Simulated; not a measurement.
# The cost of calculations on LiC48

The system is a slab of composition LiC48. A run at the HSE06 level (49 atoms, 2×2×1 k mesh) took 10 min, on 7 threads of an Arm Neoverse V2.

Starting cell: 49 atoms, edges of 5.026, 5.026 and 23.773 Å, angles of 90°. Relaxation of the atoms, computed with an electronic-structure code. Further output: populations. Settings: plane waves to 420 eV with PAW; a 3×3×1 k mesh; spin-polarised. PBEsol took 9.6 min on 7 threads of an Arm Neoverse V2. Result: gap 0.33 eV, net moment 1.00 μB.

Cell: 49 atoms, edges of 5.026, 5.026 and 23.773 Å, angles of 90°. Its atoms' positions may differ from those above. Single point with forces, populations and analysis of states, computed with an electronic-structure code. Settings: plane waves to 420 eV with PAW; a 2×2×1 k mesh; spin-polarised. HSE06 took 10 min on 7 threads of an Arm Neoverse V2. Result: gap 1.21 eV, largest force 0.909 eV/Å, net moment 1.00 μB.

The forces show that the atoms are well away from equilibrium.

Each time is the wall time of a single run on a shared host, where other jobs can slow it. The times of the program are those of a development build of December 2026. With spin, its times can include a search for a lower state. Gaps lie between the cell's highest filled and lowest empty level on the k mesh. The results hold for the settings shown, and need not be converged.
